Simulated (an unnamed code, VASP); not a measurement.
How long does r²SCAN take for SeI2?

The system is a crystal of composition SeI2. A relaxation of cell and atoms at the r²SCAN+rVV10 level (6 atoms, 4×4×6 k mesh) finished in 2.2 min in the unnamed code, on 2 threads of an AMD EPYC 7R13 (Zen 3).

Starting cell: 6 atoms, space group Pnnm, edges of 7.813, 7.950 and 3.836 Å, angles of 90°, 39.71 Å³ per atom. Relaxation of cell and atoms, run with the unnamed code. Settings: plane waves to 500 eV with PAW; a 4×4×6 k mesh; no spin polarisation. r²SCAN+rVV10 took 2.2 min on 2 threads of an AMD EPYC 7R13 (Zen 3). Result: relaxed volume 41.32 Å³/atom, gap 1.00 eV.

The cell is the same as at the start above. Single point with forces and stress, computed with VASP 6.6.1. Settings: plane waves to 500 eV with PAW (I, Se); a 4×4×4 k mesh; no spin polarisation; PBEsol. Result: gap 0.92 eV, pressure 0.0 GPa, largest force 0.007 eV/Å.

The r²SCAN+rVV10 run was launched with:
    dft run input.yaml --threads 2 --pin off --max-ram 29491MiB --backend cpu --events-out ev --progress --plain --runs-dir out

Each time is the wall time of a single run on a host shared with other jobs, which makes it rough. The unnamed code was a development build of December 2026, and later builds may differ in speed. Gaps are read on the k mesh, which can miss the band edges. Results belong to these settings; their convergence is not shown here.
